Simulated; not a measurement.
# How long does PBE0 take for AuNH3Cl?

AuNH3Cl has 6 atoms, and is taken here as neutral and with spin multiplicity 3, which need not be its ground state. A run at the PBE0-D4/def2-TZVP level (126 basis functions) needed 6.0 s, on 4 threads of an Arm Neoverse V1. Every run below took under a minute.

Neighbour distances: Au–Cl 2.23 Å, Au–N 2.08 Å, N–H 1.01 Å. Single points, run with an electronic-structure code. Settings: def2-TZVP (126 functions); unrestricted; no search from other starts; core potential. Each one ran with 4 threads of an Arm Neoverse V1.

| Method | Energy (hartree) | Wall time | Notes |
| --- | --- | --- | --- |
| PBE-D4 | −652.23353 | 12 s | started from an earlier run |
| r²SCAN-D4 | −652.43638 | 26 s | started from an earlier run |
| PBE0-D4 | −652.21390 | 6.0 s |  |

No ratio to PBE-D4 is drawn for r²SCAN-D4 or PBE0-D4, because of different settings or a start from an earlier run.

The PBE0-D4 run was launched with `dft run in.yaml --threads 4 --pin off --events-out ev --progress --plain --max-ram 3916MiB`.

Times are wall-clock times, each measured once on a shared host, where other jobs can slow it. The times of the program are those of a development build of December 2026. Results belong to these settings; their convergence is not shown here.
